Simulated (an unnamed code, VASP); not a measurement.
# What PBE and HSE06 cost for Si24O47F

The system is a supercell of composition Si24O47F with a charge of +1 per cell. A run at the HSE06 level (72 atoms, 1×1×1 k mesh) finished in 61 s in the unnamed code, on 8 threads of an Intel Xeon Platinum 8259CL (Cascade Lake), building on an earlier run.

Cell: 72 atoms, edges of 10.042, 10.042 and 11.019 Å, angles of 90°, 90° and 120°, 13.36 Å³ per atom. Single points with forces, run with the unnamed code. Settings: no spin polarisation. Each run used 8 threads of an Intel Xeon Platinum 8259CL (Cascade Lake).
- PBE (plane waves to 420 eV with PAW (an earlier set); 2×2×2 shifted mesh; started from an earlier run; also populations and analysis of states): 28 s; gap 5.73 eV, largest force 0.012 eV/Å
- r²SCAN (plane waves to 500 eV with PAW (an earlier set); 1×1×1 mesh): 12 s; gap 6.07 eV, largest force 0.318 eV/Å
- HSE06 (plane waves to 420 eV with PAW (an earlier set); 1×1×1 mesh; started from an earlier run; also populations and analysis of states): 61 s; gap 7.25 eV, largest force 0.402 eV/Å

No ratio to PBE is drawn for r²SCAN or HSE06, since the runs differ in settings.

The cell is the same as above. Single point with forces and stress, run with VASP 6.6.1. Settings: plane waves to 520 eV with PAW (F, O, Si); a 1×1×1 k mesh; no spin polarisation. HSE06 (PRECFOCK = Fast) result: largest force 0.418 eV/Å.

The HSE06 (unnamed code) run was launched with `dft run input.yaml --threads 8 --pin off --max-ram 19783MiB --backend cpu --events-out ev --progress --plain --runs-dir out`.

Times are wall-clock times, each measured once on a host shared with other jobs, which makes it rough. The unnamed code was a development build of December 2026, and later builds may differ in speed. Gaps lie between the cell's highest filled and lowest empty level on the k mesh. The 1×1×1 mesh is coarse, and a denser one would cost more. Results belong to these settings; their convergence is not shown here.
